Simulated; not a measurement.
# CH2FOTe: results and run times by method

CH2FOTe (SMILES [H][O+]=C[Te]F) has 6 atoms, and is taken here with a charge of +1 and with spin multiplicity 1. A run at the CCSD(T)/def2-TZVP level (155 basis functions) needed 2.2 min, on 1 thread of an Intel Xeon at 2.5 GHz (Skylake/Cascade Lake).

Neighbour distances include: Te–F 1.95 Å, C–Te 2.06 Å, C–O 1.27 Å, O–H 1.00 Å. Single points, computed with an electronic-structure code. Settings: core potential. Hardware for each run: 1 thread of an Intel Xeon at 2.5 GHz (Skylake/Cascade Lake).

| Method | Basis | Energy (hartree) | Correlation energy (hartree) | HOMO–LUMO gap (eV) | Wall time | Notes |
| --- | --- | --- | --- | --- | --- | --- |
| PBE0 | def2-TZVPD (194 functions) | −481.96551 | – | 4.41 | 25 s | also forces |
| CCSD(T) | def2-TZVP (155 functions) | −481.22513 | −1.10976 | – | 2.2 min | 7 frozen orbitals |

No cost ratio is given, since the runs differ in settings.

Another geometry was used too. Neighbour distances include: Te–F 1.93 Å, C–Te 2.05 Å, C–O 1.26 Å, O–H 0.99 Å. Single point, run with an electronic-structure code. Settings: def2-SVP (78 functions); no search from other starts; core potential. r²SCAN-D4 took 4.5 s on 1 thread of an Intel Xeon at 2.5 GHz (Skylake/Cascade Lake). Result: energy −481.89344 hartree.

The CCSD(T)/def2-TZVP run was launched with `dft run input.yaml --threads 1 --pin off --max-ram 2610MiB --events-out events.jsonl --progress --plain --runs-dir runs`.

Each time is the wall time of a single run on a host shared with other jobs, which makes it rough. The times of the program are those of a development build of December 2026. Unless noted, its times include a search for a lower state from other starts. The results hold for the settings shown, and need not be converged.
